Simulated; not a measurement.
How long does CCSD(T) take for C2H4OSi?

C2H4OSi (SMILES O[SiH]1C=C1) has 8 atoms, and is taken here as neutral and with spin multiplicity 1. A run at the CCSD(T)/def2-TZVPP level (191 basis functions) finished in 52 s, on 2 threads of an Arm Neoverse V1.

Neighbour distances include: Si–O 1.64 Å, Si–C 1.79 Å, C–C 1.35 Å, Si–H 1.47 Å. Single points, computed with an electronic-structure code. Each run used 2 threads of an Arm Neoverse V1.

Method     Basis                       Energy (hartree)  Correlation energy (hartree)  HOMO–LUMO gap (eV)  Dipole (D)  Wall time  Notes
LDA        def2-TZVPP (191 functions)  −440.95635        –                             4.46                –           1.6 s
revPBE-D4  def2-TZVPP (191 functions)  −443.29455        –                             4.66                –           2.5 s
B97M-V     def2-TZVPP (191 functions)  −443.29468        –                             5.28                –           10 s
r²SCAN-D4  def2-TZVPP (191 functions)  −443.27676        –                             5.11                1.57        6.0 s      also forces
HSE06-D4   def2-TZVPP (191 functions)  −443.07620        –                             6.16                –           3.6 s
PBE0-D4    def2-TZVPP (191 functions)  −443.09099        –                             6.95                –           3.6 s
ωB97X-V    def2-TZVPP (191 functions)  −443.29024        –                             11.58               –           9.0 s
B2PLYP     def2-TZVPP (191 functions)  −443.14753        –                             –                   –           6.0 s      8 frozen orbitals
MP2        def2-QZVPP (361 functions)  −442.64843        −0.71590                      –                   –           17 s       8 frozen orbitals
RPA@PBE    def2-TZVPP (191 functions)  −442.95250        −1.08130                      –                   –           4.6 s      8 frozen orbitals
CCSD(T)    def2-TZVPP (191 functions)  −442.63850        −0.72232                      –                   –           52 s       8 frozen orbitals

With matching settings and hardware, B2PLYP/def2-TZVPP took about 3.9 times as long as LDA/def2-TZVPP, RPA@PBE/def2-TZVPP about 3.0 times and CCSD(T)/def2-TZVPP about 33 times. No ratio to LDA/def2-TZVPP is drawn for r²SCAN-D4/def2-TZVPP or MP2/def2-QZVPP, since the runs differ in settings.

The CCSD(T)/def2-TZVPP run was launched with:
    dft run in.yaml --threads 2 --pin off --events-out ev --progress --plain --max-ram 4352MiB

Times are wall-clock times, each measured once on a host shared with other jobs, which makes it rough. The times of the program are those of a development build of December 2026. Unless noted, its times include a search for a lower state from other starts. Results belong to these settings; their convergence is not shown here.
